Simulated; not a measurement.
# The cost of calculations on W2O6

W2O6 has 8 atoms, and is taken here with a charge of +1 and with spin multiplicity 2. A run at the MP2/def2-TZVP level (266 basis functions) needed 24 s, on 4 threads of an Arm Neoverse V1, building on an earlier run.

Neighbour distances: W–W 3.79 Å, W–O 1.70 to 2.02 Å. Single points, computed with an electronic-structure code. Settings: def2-TZVP (266 functions); unrestricted; no search from other starts; core potential; started from an earlier run. Each run used 4 threads of an Arm Neoverse V1.

| Method | Energy (hartree) | Correlation energy (hartree) | Wall time | Notes |
| --- | --- | --- | --- | --- |
| LDA | −582.30004 | – | 4.7 s |  |
| PBE-D4 | −585.33626 | – | 11 s | also forces |
| r²SCAN-D4 | −585.53084 | – | 59 s |  |
| B3LYP-D4 | −585.68169 | – | 51 s |  |
| PBE0-D4 | −585.12453 | – | 47 s |  |
| MP2 | −584.10199 | −2.13845 | 24 s | 6 frozen orbitals |

No ratio to PBE-D4 is drawn for the higher levels, since the runs differ in settings. ⟨S²⟩ of the unrestricted determinant reaches 2.00, against 0.75 for a pure spin state.

The MP2 run was launched with `dft run in.yaml --threads 4 --pin off --events-out ev --progress --plain --max-ram 4787MiB`.

Times are wall-clock times, each measured once on a shared host, where other jobs can slow it. The program was a development build of December 2026, and later builds may differ in speed. Results belong to these settings; their convergence is not shown here.
